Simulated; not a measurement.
# Timings for CH7NSn: r²SCAN, CCSD(T) and more

CH7NSn (SMILES [CH3][SnH-][NH3+]) has 10 atoms, and is taken here as neutral and with spin multiplicity 1. A run at the CCSD(T)/def2-TZVP level (154 basis functions) finished in 36 s, on 2 threads of an Arm Neoverse V2.

Neighbour distances include: Sn–N 2.44 Å, Sn–C 2.25 Å, Sn–H 1.81 Å, N–H 1.03 Å. Single points, computed with an electronic-structure code. Settings: core potential. Each run used 2 threads of an Arm Neoverse V2.
- PBE0 (def2-TZVPD, 193 functions; also forces): 4.5 s; energy −311.29053 hartree, HOMO–LUMO gap 4.47 eV, dipole 4.35 D
- CCSD(T) (def2-TZVP, 154 functions; 6 frozen orbitals): 36 s; energy −310.54233 hartree, correlation energy −0.77313 hartree

No cost ratio is given, since the runs differ in settings.

Another geometry was used too. Neighbour distances include: Sn–N 2.47 Å, Sn–C 2.26 Å, Sn–H 1.81 Å, N–H 1.01 Å. Single point, run with an electronic-structure code. Settings: def2-SVP (89 functions); no search from other starts; core potential. r²SCAN-D4 took 1.4 s on 2 threads of an Arm Neoverse V2. Result: energy −311.30267 hartree.

The CCSD(T)/def2-TZVP run was launched with `dft run input.yaml --threads 2 --pin off --max-ram 4350MiB --events-out events.jsonl --progress --plain --runs-dir runs`.

Times are wall-clock times, each measured once on a host shared with other jobs, which makes it rough. The program was a development build of December 2026, and later builds may differ in speed. Unless noted, its times include a search for a lower state from other starts. Results belong to these settings; their convergence is not shown here.
